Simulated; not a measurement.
# CHBrSn at 2 levels of theory: results, times and hardware

CHBrSn (SMILES [C]1[Br+][SnH-]1) has 4 atoms, and is taken here as neutral and with spin multiplicity 1. A run at the r²SCAN-D4/def2-SVP level (77 basis functions) finished in 2.1 s, on 1 thread of an Arm Neoverse V2. Every run below took under ten seconds.

Neighbour distances: Sn–Br 2.92 Å, Sn–C 2.26 Å, C–Br 1.87 Å, Sn–H 1.83 Å. Single points, run with an electronic-structure code. Each one ran with 1 thread of an Arm Neoverse V2.

| Method | Basis | Energy (hartree) | Wall time | Notes |
| --- | --- | --- | --- | --- |
| r²SCAN-D4 | def2-SVP (77 functions) | −2826.70112 | 2.1 s | no search from other starts; core potential |
| HF | STO-3G (51 functions) | −8545.75207 | 0.87 s |  |

No ratio is drawn from the two times, since the runs differ in settings.

The r²SCAN-D4/def2-SVP run was launched with `dft run input.yaml --threads 1 --pin off --max-ram 2610MiB --events-out events.jsonl --progress --plain --runs-dir runs`.

Each time is the wall time of a single run on a shared host, where other jobs can slow it. The program was a development build of December 2026, and later builds may differ in speed. Unless noted, its times include a search for a lower state from other starts. The results hold for the settings shown, and need not be converged.
